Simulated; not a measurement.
# Timings for C4H4FNO: r²SCAN, CCSD(T) and more

C4H4FNO (SMILES N#CC1COC1F) has 11 atoms, and is taken here as neutral and with spin multiplicity 1. A run at the CCSD(T)/def2-SVP level (118 basis functions) needed 17 s, on 2 threads of an Intel Xeon Platinum 8488C (Sapphire Rapids). Every run below took under a minute.

Neighbour distances include: C–F 1.35 Å, C–O 1.39 to 1.43 Å, C–N 1.16 Å, C–C 1.45 to 1.54 Å. Single points, computed with an electronic-structure code. Each one ran with 2 threads of an Intel Xeon Platinum 8488C (Sapphire Rapids).
- MP2 (def2-TZVPP, 273 functions; 7 frozen orbitals): 8.1 s; energy −383.95833 hartree, correlation energy −1.30022 hartree
- CCSD(T) (def2-SVP, 118 functions; 7 frozen orbitals): 17 s; energy −383.31371 hartree, correlation energy −1.11017 hartree

No cost ratio is given, since the runs differ in settings.

Another geometry was used too. Neighbour distances include: C–F 1.36 Å, C–O 1.39 to 1.43 Å, C–N 1.14 Å, C–C 1.43 to 1.54 Å. Single point, computed with an electronic-structure code. Settings: def2-SVP (118 functions); no search from other starts. r²SCAN-D4 took 1.5 s on 2 threads of an Intel Xeon Platinum 8488C (Sapphire Rapids). Result: energy −384.09776 hartree, HOMO–LUMO gap 6.95 eV.

The CCSD(T)/def2-SVP run was launched with `dft run input.yaml --threads 2 --pin off --max-ram 5220MiB --events-out events.jsonl --progress --plain --runs-dir runs`.

Times are wall-clock times, each measured once on a shared host, where other jobs can slow it. The program was a development build of December 2026, and later builds may differ in speed. Unless noted, its times include a search for a lower state from other starts. The results hold for the settings shown, and need not be converged.
